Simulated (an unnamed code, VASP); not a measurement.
# The cost of calculations on Mg2RhPd

The system is a crystal of composition Mg2RhPd. A relaxation of cell and atoms at the r²SCAN level (4 atoms, 12×12×12 k mesh) took 68 s in the unnamed code, on 1 thread of an Intel Xeon Platinum 8259CL (Cascade Lake).

Starting cell: 4 atoms, space group Fm-3m, edges of 4.449 Å, angles of 60°, 15.57 Å³ per atom. Relaxation of cell and atoms, run with the unnamed code. Settings: plane waves to 500 eV with PAW; a 12×12×12 k mesh; no spin polarisation. r²SCAN took 68 s on 1 thread of an Intel Xeon Platinum 8259CL (Cascade Lake). Result: relaxed volume 15.10 Å³/atom, no gap.

The cell is the same as at the start above. Single point with fields on a grid, run with VASP 6.6.1. Settings: plane waves to 600 eV with PAW (Mg, Pd, Rh_pv); a 6×6×6 k mesh; no spin polarisation; PBE. Result: no gap, pressure −0.2 GPa.

The r²SCAN run was launched with `dft run input.yaml --threads 1 --pin off --max-ram 2560MiB --backend cpu --events-out ev --progress --plain --runs-dir out`.

Each time is the wall time of a single run on a shared host, where other jobs can slow it. The unnamed code was a development build of December 2026, and later builds may differ in speed. Results belong to these settings; their convergence is not shown here.
